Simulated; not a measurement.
# How long does CCSD(T) take for Pb2S3?

Pb2S3 has 5 atoms, and is taken here as neutral and with spin multiplicity 1. A run at the CCSD(T)/def2-TZVP level (211 basis functions) finished in 2.7 min, on 4 threads of an Arm Neoverse V2, building on an earlier run. Every run below took under five minutes.

Neighbour distances: Pb–Pb 3.55 Å, Pb–S 2.32 to 2.59 Å. Single points, computed with an electronic-structure code. Settings: def2-TZVP (211 functions); no search from other starts; core potential; started from an earlier run. Each one ran with 4 threads of an Arm Neoverse V2.

| Method | Energy (hartree) | Correlation energy (hartree) | HOMO–LUMO gap (eV) | Dipole (D) | Wall time | Notes |
| --- | --- | --- | --- | --- | --- | --- |
| PBE-D4 | −1580.06615 | – | 1.64 | 5.89 | 2.9 s | also forces |
| revPBE-D4 | −1580.45794 | – | 1.65 | – | 2.3 s |  |
| r²SCAN-D4 | −1580.59489 | – | 1.90 | – | 6.5 s |  |
| B3LYP-D4 | −1580.68544 | – | 3.02 | – | 4.7 s |  |
| PBE0-D4 | −1580.07958 | – | 3.43 | – | 6.0 s |  |
| r²SCANh-D4 | −1580.53657 | – | 2.57 | – | 7.5 s |  |
| RPA@PBE | −1578.12902 | −1.82543 | – | – | 6.5 s | 23 frozen orbitals |
| CCSD(T) | −1577.72501 | −1.32722 | – | – | 2.7 min | 23 frozen orbitals |

No ratio to PBE-D4 is drawn for the higher levels, since the runs differ in settings.

The CCSD(T) run was launched with `dft run in.yaml --threads 4 --pin off --events-out ev --progress --plain --max-ram 4787MiB`.

Times are wall-clock times, each measured once on a shared host, where other jobs can slow it. The program was a development build of December 2026, and later builds may differ in speed. Results belong to these settings; their convergence is not shown here.
